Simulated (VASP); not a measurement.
# What PBEsol and r²SCAN cost for Pt4Al4

The system is an interface cell of composition Pt4Al4. A run at the r²SCAN level (8 atoms, 12×12×2 k mesh) needed 33 min in VASP, with 1 MPI rank on an Intel Xeon Platinum 8259CL (Cascade Lake).

Cell: 8 atoms, edges of 2.770, 2.770 and 22.134 Å, angles of 90°, 59.9° and 120°. Single point with forces and stress, computed with VASP 6.6.1. Settings: plane waves to 400 eV with PAW (Al, Pt); a 15×15×2 k mesh; no spin polarisation. PBEsol took 5.5 min with 1 MPI rank on an Intel Xeon. Result: no gap, largest force 0.019 eV/Å.

Another structure of this composition: 8 atoms, edges of 2.823, 2.823 and 22.052 Å, angles of 90°, 59.2° and 120°. Single point with forces and stress, computed with VASP 6.6.1. Settings: plane waves to 440 eV with PAW (Al, Pt); a 12×12×2 k mesh; no spin polarisation. r²SCAN took 33 min with 1 MPI rank on an Intel Xeon Platinum 8259CL (Cascade Lake). Result: no gap, largest force 0.035 eV/Å.

The time of r²SCAN includes a first step with PBE, which took 9.6 min.

Each step of the r²SCAN run was launched with `mpirun -np 1 vasp_std > vasp.out`.

Times are wall-clock times, each measured once on a shared host, where other jobs can slow it. Results belong to these settings; their convergence is not shown here.
